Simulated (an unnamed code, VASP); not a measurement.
# Cd2SiS4: results and run times by method

The system is a crystal of composition Cd2SiS4. A relaxation of cell and atoms at the r²SCAN+rVV10 level (7 atoms, 8×8×8 k mesh) finished in 80 s in the unnamed code, on 4 threads of an Arm Neoverse V1.

Starting cell: 7 atoms, space group I4/mmm, edges of 7.247 Å, angles of 143.2°, 143.2° and 53°, 19.38 Å³ per atom. Relaxation of cell and atoms, run with the unnamed code. Settings: plane waves to 500 eV with PAW; an 8×8×8 k mesh; no spin polarisation. r²SCAN+rVV10 took 80 s on 4 threads of an Arm Neoverse V1. Result: relaxed volume 19.68 Å³/atom, no gap.

The cell is the same as at the start above. Single point with forces, stress and fields on a grid, computed with VASP 6.6.1. Settings: plane waves to 500 eV with PAW (Cd, S, Si); a 6×6×6 k mesh; no spin polarisation. PBEsol result: no gap, pressure 0.3 GPa, largest force 0.048 eV/Å.

The r²SCAN+rVV10 run was launched with `dft run input.yaml --threads 4 --pin off --max-ram 4608MiB --backend cpu --events-out ev --progress --plain --runs-dir out`.

Each time is the wall time of a single run on a host shared with other jobs, which makes it rough. The unnamed code was a development build of December 2026, and later builds may differ in speed. Results belong to these settings; their convergence is not shown here.
